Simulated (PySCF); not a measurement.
# What PBE0 and B3LYP cost for C4H8SeSi

C4H8SeSi (SMILES CC1=C[Se]C[SiH2]1) has 14 atoms, and is taken here as neutral and with spin multiplicity 1. A TDDFT calculation at the B3LYP/def2-SVPD level (209 basis functions) needed 38 s in PySCF, on 1 thread of an Arm Neoverse V2. Every run below took under a minute.

Neighbour distances include: C–Se 1.89 to 1.97 Å, Si–C 1.88 to 1.91 Å, C–C 1.34 to 1.50 Å, Si–H 1.47 Å. TDDFT calculation with polarisability, run with PySCF 2.14.0 (with in-house routines). Settings: def2-SVPD (209 functions); density fitting. B3LYP (8 singlets and 3 triplets) took 38 s on 1 thread of an Arm Neoverse V2. Result: lowest singlet excitation 4.02 eV, HOMO–LUMO gap 5.08 eV.

The geometry is the same as above. NMR calculation with field gradients and fields on a grid, computed with PySCF 2.14.0 (with in-house routines). Settings: pcSseg-1 (173 functions); density fitting. PBE0 took 29 s on 1 thread of an Arm Neoverse V2. Result: mean C shielding 107.1 ppm, mean H shielding 28.28 ppm, HOMO–LUMO gap 5.68 eV.

Times are wall-clock times, each measured once on a shared host, where other jobs can slow it. Results belong to these settings; their convergence is not shown here.
